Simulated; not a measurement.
# HfRh3B: results and run times by method

The system is a crystal of composition HfRh3B. A run at the r²SCAN level (5 atoms, 8×8×8 k mesh) finished in 20 s, on 2 threads of an Arm Neoverse V2.

Cell: 5 atoms, space group Pm-3m, edges of 4.095 Å, angles of 90°, 13.74 Å³ per atom. Single points with forces and stress, run with an electronic-structure code. Settings: no spin polarisation.

| Method | Basis | k mesh | Gap (eV) | Pressure (GPa) | Wall time | Hardware | Notes |
| --- | --- | --- | --- | --- | --- | --- | --- |
| PBE | PAW, 420 eV | 4×4×4 | none | 5.1 | 1.7 s | 1 thread, Arm Neoverse V2 |  |
| r²SCAN | PAW, 500 eV | 8×8×8 | none | 0.2 | 20 s | 2 threads, Arm Neoverse V2 | also Bader charges and fields on a grid |

No ratio is drawn from the two times, since the runs differ in hardware and settings.

The r²SCAN run was launched with `dft run input.yaml --threads 2 --pin off --max-ram 4096MiB --backend cpu --events-out ev --progress --plain --runs-dir out`.

Times are wall-clock times, each measured once on a host shared with other jobs, which makes it rough. The program was a development build of December 2026, and later builds may differ in speed. Results belong to these settings; their convergence is not shown here.
